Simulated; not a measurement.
# The cost of calculations on C2H6ClIn

C2H6ClIn has 10 atoms, and is taken here with a charge of −1 and with spin multiplicity 2. A run at the PBE0-D4/def2-TZVPD level (230 basis functions) finished in 70 s, on 2 threads of an Arm Neoverse V1, building on an earlier run. Every run below took under five minutes.

Neighbour distances: In–Cl 2.39 Å, In–C 2.15 Å, C–H 1.10 Å. Single points, run with an electronic-structure code. Settings: unrestricted; no search from other starts; core potential. Hardware for each run: 2 threads of an Arm Neoverse V1.
- PBE-D4 (def2-TZVPD, 230 functions; started from an earlier run): 23 s; energy −729.95750 hartree
- r²SCAN-D4 (def2-TZVPD, 230 functions; started from an earlier run): 47 s; energy −730.24157 hartree
- HSE06 (def2-mTZVPP, 131 functions; density fitting): 3.3 s; energy −729.96897 hartree
- PBE0-D4 (def2-TZVPD, 230 functions; started from an earlier run): 70 s; energy −730.00463 hartree

No ratio to PBE-D4/def2-TZVPD is drawn for r²SCAN-D4/def2-TZVPD, HSE06/def2-mTZVPP or PBE0-D4/def2-TZVPD, because of different settings or a start from an earlier run. The highest filled level lies above zero in at least one run, where the extra charge is then held only by the finite basis.

The PBE0-D4/def2-TZVPD run was launched with `dft run in.yaml --threads 2 --pin off --events-out ev --progress --plain --max-ram 4352MiB`.

Times are wall-clock times, each measured once on a shared host, where other jobs can slow it. The program was a development build of December 2026, and later builds may differ in speed. The results hold for the settings shown, and need not be converged.
